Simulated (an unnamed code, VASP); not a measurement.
How long does HSE06 take for Li6Nb8AlO24?

The system is a supercell of composition Li6Nb8AlO24 with a charge of +1 per cell. A run at the HSE06 level (39 atoms, 1×1×1 shifted k mesh) needed 20 s in the unnamed code, on 8 threads of an Intel Xeon Platinum 8488C (Sapphire Rapids).

Cell: 39 atoms, edges of 5.550, 11.101 and 11.101 Å, angles of 55.7°, 11.18 Å³ per atom. Single points with forces, computed with the unnamed code. Settings: no spin polarisation. Hardware for each run: 8 threads of an Intel Xeon Platinum 8488C (Sapphire Rapids).

Method  Basis                         k mesh         Gap (eV)  Largest force (eV/Å)  Wall time
PBE     PAW (an earlier set), 420 eV  2×2×2 shifted  3.41      0.063                 5.0 s
r²SCAN  PAW (an earlier set), 500 eV  1×1×1 shifted  3.88      0.180                 5.0 s
HSE06   PAW (an earlier set), 420 eV  1×1×1 shifted  4.97      0.535                 20 s

No ratio to PBE is drawn for r²SCAN or HSE06, since the runs differ in settings.

Cell: 39 atoms, edges of 5.550, 11.101 and 11.101 Å, angles of 55.7°, 11.18 Å³ per atom. Its atoms' positions may differ from those above. Single point with forces and stress, run with VASP 6.6.1. Settings: plane waves to 720 eV with PAW (Al, Li_sv, Nb_sv, O); a 1×1×1 k mesh; no spin polarisation; r²SCANh (PRECFOCK = Fast). Result: largest force 0.368 eV/Å.

The HSE06 run was launched with:
    dft run input.yaml --threads 8 --pin off --max-ram 18841MiB --backend cpu --events-out ev --progress --plain --runs-dir out

Times are wall-clock times, each measured once on a shared host, where other jobs can slow it. The unnamed code was a development build of December 2026, and later builds may differ in speed. Gaps lie between the cell's highest filled and lowest empty level on the k mesh. The 1×1×1 and 2×2×2 meshes are coarse, and a denser one would cost more. Results belong to these settings; their convergence is not shown here.
